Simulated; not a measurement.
Timings for In26AlP26: PBE, HSE06 and more

The system is a supercell of composition In26AlP26. A run at the HSE06 level (53 atoms, 1×1×1 shifted k mesh) took 33 s, on one NVIDIA H100 GPU and 2 threads of an AMD EPYC 7R13 (Zen 3).

Cell: 53 atoms, edges of 12.533 Å, angles of 60°, 26.27 Å³ per atom. Single points with forces, run with an electronic-structure code. Settings: spin-polarised; total moment held. Each one ran with one NVIDIA H100 GPU and 2 threads of an AMD EPYC 7R13 (Zen 3).

Method  Basis                         k mesh         Gap (eV)  Largest force (eV/Å)  Net moment (μB)  Wall time
PBE     PAW (an earlier set), 420 eV  2×2×2 shifted  none      0.135                 1.00             7.3 s
r²SCAN  PAW (an earlier set), 500 eV  1×1×1 shifted  0.34      0.115                 1.00             4.4 s
HSE06   PAW (an earlier set), 420 eV  1×1×1 shifted  –         0.170                 –                33 s

No ratio to PBE is drawn for r²SCAN or HSE06, since the runs differ in settings. At one k point in this cell, the results of HSE06 may be off.

Each time is the wall time of a single run on a host shared with other jobs, which makes it rough. Other jobs may have used the GPU too. The times of the program are those of a development build of December 2026. With spin, its times can include a search for a lower state. Gaps lie between the cell's highest filled and lowest empty level on the k mesh. The results hold for the settings shown, and need not be converged.
